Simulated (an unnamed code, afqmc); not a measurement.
# GaH2S: results and run times by method

GaH2S has 4 atoms, and is taken here as neutral and with spin multiplicity 4, which need not be its ground state. A run at the CCSDT(Q)/cc-pVDZ level (55 basis functions) needed 43 s in the unnamed code, on 1 thread of an Arm Neoverse V1.

Neighbour distances: Ga–S 2.25 Å, Ga–H 1.82 to 1.86 Å. The geometry need not be a minimum. Single points, computed with the unnamed code. Each one ran with 1 thread of an Arm Neoverse V1.

| Method | Basis | Energy (hartree) | Correlation energy (hartree) | Wall time | Notes |
| --- | --- | --- | --- | --- | --- |
| PBE | cc-pVDZ (55 functions) | −2323.58563 | – | 3.6 s | unrestricted |
| r²SCAN | cc-pVDZ (55 functions) | −2324.01230 | – | 7.0 s | unrestricted |
| HF | cc-pVDZ (55 functions) | −2321.76467 | – | 2.4 s | unrestricted |
| B3LYP | cc-pVDZ (55 functions) | −2324.11947 | – | 4.4 s | unrestricted |
| PBE0 | cc-pVDZ (55 functions) | −2323.65488 | – | 4.8 s | unrestricted |
| ωB97M-V | cc-pVDZ (55 functions) | −2323.90462 | – | 25 s | unrestricted |
| B2PLYP | cc-pVDZ (55 functions) | −2323.48445 | – | 5.5 s | 19 frozen orbitals; unrestricted |
| MP2 | cc-pVDZ (55 functions) | −2321.92939 | −0.16472 | 3.2 s | 19 frozen orbitals; unrestricted; also forces |
| RPA@PBE | cc-pVDZ (55 functions) | −2322.07173 | −0.34571 | 4.9 s | 19 frozen orbitals; unrestricted |
| SC-NEVPT2(7,7) | 6-31G (46 functions) | −2321.50583 | – | 9.0 s | frozen core; restricted open-shell; also forces |
| CCSD(T) | cc-pVDZ (55 functions) | −2321.97202 | −0.20735 | 8.5 s | 19 frozen orbitals; unrestricted |
| CCSDT | cc-pVDZ (55 functions) | −2321.97334 | −0.22751 | 36 s | 19 frozen orbitals; restricted open-shell |
| CCSDT(Q) | cc-pVDZ (55 functions) | −2321.97423 | −0.20954 | 43 s | 19 frozen orbitals; unrestricted |

No ratio to PBE/cc-pVDZ is drawn for the higher levels, because of different settings or searches for a lower state. CCSDT(Q)/cc-pVDZ lies 2.21 millihartree below CCSD(T)/cc-pVDZ.

Another geometry was used too. Neighbour distances: Ga–H 1.82 Å. No bond of normal length joins S and GaH2, which come within 5.79 Å. The geometry need not be a minimum. Single point, computed with afqmc (an in-house AFQMC program). Settings: cc-pVDZ (55 functions); unrestricted; 11 correlated electrons; integrals made beforehand. AFQMC/HF (phaseless, with the HF trial state; statistical error 1.61 millihartree) result: energy −2321.98065 hartree.

The CCSDT(Q)/cc-pVDZ run was launched with `dft run in.yaml --threads 1 --pin off --events-out ev --progress --plain --max-ram 2393MiB`.

Times are wall-clock times, each measured once on a host shared with other jobs, which makes it rough. The times of the unnamed code are those of a development build of December 2026. Unless noted, its times include a search for a lower state from other starts. Results belong to these settings; their convergence is not shown here.
